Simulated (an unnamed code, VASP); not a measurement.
# CaCrO2 at 2 levels of theory: results, times and hardware

The system is a crystal of composition CaCrO2. A run at the HSE06 level (4 atoms, 5×5×5 k mesh) needed 72 min in VASP, with 4 MPI ranks on an Intel Xeon 6975P-C (Granite Rapids).

Cell: 4 atoms, space group P4/mmm, edges of 3.883, 3.883 and 3.348 Å, angles of 90°, 12.62 Å³ per atom. Single point with forces, stress, populations and fields on a grid, computed with VASP 6.6.1. Settings: plane waves to 520 eV with PAW (Ca_sv, Cr_pv, O); a 5×5×5 k mesh; spin-polarised. HSE06 took 72 min with 4 MPI ranks on an Intel Xeon 6975P-C (Granite Rapids). Result: gap 0.88 eV, pressure 3.2 GPa, net moment 4.00 μB.

The time of HSE06 includes a first step with PBE, which took 27 s.

Starting cell: 4 atoms, space group P4/mmm, edges of 3.837, 3.837 and 3.161 Å, angles of 90°, 11.63 Å³ per atom. Relaxation of cell and atoms, run with the unnamed code. Further output: DOS, Bader charges, populations and fields on a grid. Settings: plane waves to 420 eV with fully relativistic PAW; a 5×5×6 k mesh; noncollinear spin; started from an earlier run. PBE+SOC result: relaxed volume 12.25 Å³/atom, no gap.

Each step of the HSE06 run was launched with `mpirun -np 4 vasp_std > vasp.out`.

Each time is the wall time of a single run on a shared host, where other jobs can slow it. Gaps are read on the k mesh, which can miss the band edges. The results hold for the settings shown, and need not be converged.
